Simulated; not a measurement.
# How long does r²SCAN take for C2H5AlLi?

C2H5AlLi has 9 atoms, and is taken here with a charge of +1 and with spin multiplicity 1. A run at the r²SCAN-D4/def2-SVP level (80 basis functions) took 2.2 s, on 1 thread of an Arm Neoverse V2. Every run below took under ten seconds.

Neighbour distances include: Al–C 1.96 Å, Li–Al 3.08 Å, C–C 1.34 Å, Al–H 1.53 to 1.73 Å. Single points, run with an electronic-structure code. Hardware for each run: 1 thread of an Arm Neoverse V2.
- r²SCAN-D4 (def2-SVP, 80 functions; no search from other starts): 2.2 s; energy −328.68858 hartree
- HF (STO-3G, 29 functions): 0.14 s; energy −323.88531 hartree

No ratio is drawn from the two times, since the runs differ in settings.

The r²SCAN-D4/def2-SVP run was launched with `dft run input.yaml --threads 1 --pin off --max-ram 2610MiB --events-out events.jsonl --progress --plain --runs-dir runs`.

Times are wall-clock times, each measured once on a host shared with other jobs, which makes it rough. The program was a development build of December 2026, and later builds may differ in speed. Unless noted, its times include a search for a lower state from other starts. Results belong to these settings; their convergence is not shown here.
